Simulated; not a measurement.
ZnNH5O2: results and run times by method

ZnNH5O2 has 9 atoms, and is taken here as neutral and with spin multiplicity 1. A run at the CCSD(T)/def2-TZVPP level (227 basis functions) finished in 34 s, on 8 threads of an Intel Xeon Platinum 8375C (Ice Lake). Every run below took under a minute.

Neighbour distances: Zn–O 1.79 to 2.06 Å, Zn–N 1.96 Å, O–H 0.96 to 1.20 Å, N–H 1.01 Å. The geometry comes from a search for a transition state. Single points, computed with an electronic-structure code. Each run used 8 threads of an Intel Xeon Platinum 8375C (Ice Lake).

Method     Basis                       Energy (hartree)  Correlation energy (hartree)  HOMO–LUMO gap (eV)  Wall time  Notes
BLYP-D4    def2-TZVPP (227 functions)  −1987.78518       –                             –                   0.80 s
PBE-D4     def2-TZVPP (227 functions)  −1987.24643       –                             –                   0.85 s
B97M-V     def2-TZVPP (227 functions)  −1987.31315       –                             –                   2.3 s
r²SCAN-D4  def2-TZVPP (227 functions)  −1987.61901       –                             –                   1.3 s
HF         STO-3G (38 functions)       −1961.52039       –                             –                   0.25 s
B3LYP-D4   def2-TZVPP (227 functions)  −1987.79651       –                             –                   1.1 s
PBE0-D4    def2-TZVPP (227 functions)  −1987.26198       –                             7.27                1.2 s
ωB97M-V    def2-TZVPP (227 functions)  −1987.56198       –                             –                   2.5 s
PBE-QIDH   def2-TZVPP (227 functions)  −1986.98829       –                             –                   2.0 s      12 frozen orbitals
MP2        def2-QZVPP (421 functions)  −1986.39724       −1.34682                      –                   6.5 s      12 frozen orbitals
RPA@PBE    def2-TZVPP (227 functions)  −1986.69609       −1.77743                      –                   2.3 s      12 frozen orbitals
CCSD(T)    def2-TZVPP (227 functions)  −1986.25360       −1.25662                      –                   34 s       12 frozen orbitals

At the same numerical settings on the same kind of machine, PBE-QIDH/def2-TZVPP took about 0.89 times as long as B97M-V/def2-TZVPP, RPA@PBE/def2-TZVPP about as long and CCSD(T)/def2-TZVPP about 15 times. A ratio under one can come from fewer iterations or a quieter host. No ratio to B97M-V/def2-TZVPP is drawn for MP2/def2-QZVPP, since the runs differ in settings.

The CCSD(T)/def2-TZVPP run was launched with:
    dft run in.yaml --threads 8 --pin off --events-out ev --progress --plain --max-ram 19148MiB

Times are wall-clock times, each measured once on a host shared with other jobs, which makes it rough. The times of the program are those of a development build of December 2026. Unless noted, its times include a search for a lower state from other starts. The results hold for the settings shown, and need not be converged.
